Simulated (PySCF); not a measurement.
C7H15FO at 2 levels of theory: results, times and hardware

C7H15FO (SMILES COC(C)CC(C)CF) has 24 atoms, and is taken here as neutral and with spin multiplicity 1. An NMR calculation at the HSE06/6-31G* level (156 basis functions) finished in 74 s in PySCF, on 1 thread of an Intel Xeon Platinum 8488C (Sapphire Rapids). Every run below took under five minutes.

Neighbour distances: C–F 1.38 Å, C–O 1.40 to 1.42 Å, C–C 1.53 Å, C–H 1.09 to 1.10 Å. NMR calculations, computed with PySCF 2.14.0 (with in-house routines). Settings: 6-31G* (156 functions); density fitting. Each one ran with 1 thread of an Intel Xeon Platinum 8488C (Sapphire Rapids).

Method  Mean C shielding (ppm)  Mean H shielding (ppm)  HOMO–LUMO gap (eV)  Wall time
HSE06   149.8                   30.02                   8.79                74 s
PBE0    150.5                   30.02                   9.59                43 s

No cost ratio is given, because of possibly different loads on the hosts.

Times are wall-clock times, each measured once on a shared host, where other jobs can slow it. The results hold for the settings shown, and need not be converged.
